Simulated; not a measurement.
# How long does PBE0 take for WH3Cl4F?

WH3Cl4F has 9 atoms, and is taken here as neutral and with spin multiplicity 1. A geometry optimisation at the PBE0/def2-SVP level (133 basis functions) took 26 s, on 4 threads of an Arm Neoverse V2. Every run below took under a minute.

Neighbour distances at the start: W–Cl 2.28 to 2.37 Å, W–F 1.86 Å, W–H 1.66 Å, H–H 0.72 Å. No bond of normal length joins WHCl4F and H2, which come within 2.58 Å. Geometry optimisation, run with an electronic-structure code. Settings: def2-SVP (133 functions); core potential. PBE0 took 26 s on 4 threads of an Arm Neoverse V2. Result: energy −2008.30590 hartree, dipole 0.83 D.

Neighbour distances at the start: W–Cl 2.30 to 2.33 Å, W–F 1.86 Å, W–H 1.67 Å, H–H 0.72 Å. No bond of normal length joins WHCl4F and H2, which come within 2.13 Å. Geometry optimisation, run with an electronic-structure code. Settings: def2-SVP (133 functions); core potential. B3LYP-D4 took 11 s on 4 threads of an AMD EPYC 9R45 (Zen 5). Result: energy −2009.12588 hartree, dipole 0.86 D.

The PBE0 run was launched with `dft run input.yaml --threads 4 --pin off --max-ram 5120MiB --backend cpu --events-out ev --progress --plain --runs-dir out`.

Each time is the wall time of a single run on a shared host, where other jobs can slow it. The times of the program are those of a development build of December 2026. Unless noted, its times include a search for a lower state from other starts. The results hold for the settings shown, and need not be converged.
